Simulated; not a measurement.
# How long does r²SCAN take for Si3H2OF?

Si3H2OF (SMILES F[SiH]1O[SiH]=[Si]1) has 7 atoms, and is taken here as neutral and with spin multiplicity 2. A run at the r²SCAN-D4/def2-SVP level (92 basis functions) finished in 2.0 s, on 2 threads of an Intel Xeon 6975P-C (Granite Rapids). Every run below took under ten seconds.

Neighbour distances: Si–Si 2.30 to 2.37 Å, Si–F 1.64 Å, Si–O 1.64 to 1.68 Å, Si–H 1.46 to 1.47 Å. Single points, run with an electronic-structure code. Settings: unrestricted. Each run used 2 threads of an Intel Xeon 6975P-C (Granite Rapids).
- r²SCAN-D4 (def2-SVP, 92 functions; no search from other starts): 2.0 s; energy −1044.19099 hartree
- HF (STO-3G, 39 functions): 0.52 s; energy −1029.77411 hartree

No ratio is drawn from the two times, since the runs differ in settings.

The r²SCAN-D4/def2-SVP run was launched with `dft run input.yaml --threads 2 --pin off --max-ram 4350MiB --events-out events.jsonl --progress --plain --runs-dir runs`.

Each time is the wall time of a single run on a shared host, where other jobs can slow it. The times of the program are those of a development build of December 2026. Unless noted, its times include a search for a lower state from other starts. Results belong to these settings; their convergence is not shown here.
